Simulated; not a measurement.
# C4H2Li at 2 levels of theory: results, times and hardware

C4H2Li has 7 atoms, and is taken here as neutral and with spin multiplicity 2. A run at the r²SCAN-D4/def2-SVP level (75 basis functions) needed 4.8 s, on 1 thread of an Arm Neoverse V1. Every run below took under ten seconds.

Neighbour distances: C–C 1.21 to 1.42 Å, Li–C 1.88 to 2.53 Å, C–H 1.05 to 1.09 Å. Single points, computed with an electronic-structure code. Settings: unrestricted. Hardware for each run: 1 thread of an Arm Neoverse V1.
- r²SCAN-D4 (def2-SVP, 75 functions; no search from other starts): 4.8 s; energy −160.75073 hartree
- HF (STO-3G, 27 functions): 0.28 s; energy −157.92010 hartree

No ratio is drawn from the two times, since the runs differ in settings. ⟨S²⟩ of the unrestricted determinant reaches 1.29, against 0.75 for a pure spin state.

The r²SCAN-D4/def2-SVP run was launched with `dft run input.yaml --threads 1 --pin off --max-ram 2610MiB --events-out events.jsonl --progress --plain --runs-dir runs`.

Times are wall-clock times, each measured once on a shared host, where other jobs can slow it. The program was a development build of December 2026, and later builds may differ in speed. Unless noted, its times include a search for a lower state from other starts. Results belong to these settings; their convergence is not shown here.
